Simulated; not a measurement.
# InGa11O17: results and run times by method

The system is a supercell of composition InGa11O17 with a charge of +2 per cell. A run at the HSE06 level (29 atoms, 1×1×1 shifted k mesh) needed 15 s, on one NVIDIA H100 GPU and 2 threads of an AMD EPYC 7R13 (Zen 3). Every run below took under a minute.

Cell: 29 atoms, edges of 9.250, 5.877 and 6.416 Å, angles of 103.3°, 103.9° and 90°, 11.34 Å³ per atom. Single points with forces, computed with an electronic-structure code. Settings: no spin polarisation. Each run used one NVIDIA H100 GPU and 2 threads of an AMD EPYC 7R13 (Zen 3).
- LDA (plane waves to 420 eV with PAW (an earlier set); 1×1×1 shifted mesh): 7.9 s; gap 2.71 eV, largest force 0.458 eV/Å
- PBE (plane waves to 420 eV with PAW (an earlier set); 2×2×2 shifted mesh): 7.7 s; gap 2.50 eV, largest force 0.052 eV/Å
- r²SCAN (plane waves to 500 eV with PAW (an earlier set); 1×1×1 shifted mesh): 5.8 s; gap 3.20 eV, largest force 0.271 eV/Å
- HSE06 (plane waves to 420 eV with PAW (an earlier set); 1×1×1 shifted mesh): 15 s; gap 4.41 eV, largest force 0.505 eV/Å

No ratio to PBE is drawn for r²SCAN or HSE06, since the runs differ in settings. From LDA to HSE06 the gap goes from 2.71 to 4.41 eV. At one k point in this cell, the results of HSE06 may be off.

Times are wall-clock times, each measured once on a shared host, where other jobs can slow it. Other jobs may have used the GPU too. The times of the program are those of a development build of December 2026. Gaps lie between the cell's highest filled and lowest empty level on the k mesh. The 1×1×1 mesh is coarse, and a denser one would cost more. The results hold for the settings shown, and need not be converged.
